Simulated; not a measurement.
# How long does RPA@PBE take for Li2Al3?

Li2Al3 has 5 atoms, and is taken here with a charge of −1 and with spin multiplicity 3, which need not be its ground state. A run at the RPA@PBE/def2-TZVPD level (163 basis functions) needed 8.0 s, on 4 threads of an Arm Neoverse N1, building on an earlier run.

Neighbour distances: Al–Al 2.65 to 2.67 Å, Li–Al 2.70 Å, Li–Li 3.15 Å. Single points, computed with an electronic-structure code. Settings: def2-TZVPD (163 functions); unrestricted; no search from other starts; started from an earlier run. Each run used 4 threads of an Arm Neoverse N1.

| Method | Energy (hartree) | Correlation energy (hartree) | Wall time | Notes |
| --- | --- | --- | --- | --- |
| PBE-D4 | −741.93190 | – | 6.0 s |  |
| B97M-V | −742.23508 | – | 23 s |  |
| r²SCAN-D4 | −742.27628 | – | 17 s |  |
| CAM-B3LYP-D4 | −742.31384 | – | 19 s |  |
| LC-ωPBE | −742.03542 | – | 18 s |  |
| PBE0-D4 | −741.99424 | – | 8.0 s |  |
| MP2 | −740.94418 | −0.30258 | 6.0 s | 15 frozen orbitals |
| RPA@PBE | −741.20557 | −0.61199 | 8.0 s | 15 frozen orbitals |

No ratio to PBE-D4 is drawn for the higher levels, because of a start from an earlier run. The highest filled level lies above zero in at least one run, where the extra charge is then held only by the finite basis. ⟨S²⟩ of the unrestricted determinant reaches 2.87, against 2.00 for a pure spin state.

The RPA@PBE run was launched with `dft run in.yaml --threads 4 --pin off --events-out ev --progress --plain --max-ram 3916MiB`.

Each time is the wall time of a single run on a shared host, where other jobs can slow it. The times of the program are those of a development build of December 2026. Results belong to these settings; their convergence is not shown here.
